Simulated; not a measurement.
# Timings for SnTe: PBE, HSE06 and more

The system is a crystal of composition SnTe. A run at the HSE06 level (8 atoms, 2×4×4 k mesh) needed 4.7 min, on 4 threads of an Intel Xeon at 2.7 GHz. Every run below took under five minutes.

Cell: 8 atoms, space group Pnma, edges of 12.081, 4.431 and 4.584 Å, angles of 90°, 30.68 Å³ per atom. Single points with bands on a path, run with an electronic-structure code. Settings: no spin polarisation.
- PBE-D3(BJ) (plane waves to 420 eV with PAW; 2×4×4 mesh; also forces and stress): 6.7 s on 4 threads of an Intel Xeon at 2.7 GHz; no gap, pressure 0.0 GPa, largest force 0.046 eV/Å
- r²SCAN (plane waves to 500 eV with PAW; 4×8×8 mesh; also forces and stress): 97 s on 4 threads of an Intel Xeon at 2.5 GHz (Skylake/Cascade Lake); no gap, pressure 1.6 GPa, largest force 0.213 eV/Å
- HSE06 (plane waves to 420 eV with PAW; 2×4×4 mesh; also fields on a grid): 4.7 min on 4 threads of an Intel Xeon at 2.7 GHz; gap 0.63 eV

No ratio to PBE-D3(BJ) is drawn for r²SCAN or HSE06, since the runs differ in hardware or settings. HSE06 gives a gap of 0.63 eV where PBE-D3(BJ) gives none.

The HSE06 run was launched with `dft run input.yaml --threads 4 --pin off --max-ram 10240MiB --backend cpu --events-out ev --progress --plain --runs-dir out`.

Each time is the wall time of a single run on a shared host, where other jobs can slow it. The program was a development build of December 2026, and later builds may differ in speed. Gaps are read on the k mesh, which can miss the band edges. The results hold for the settings shown, and need not be converged.
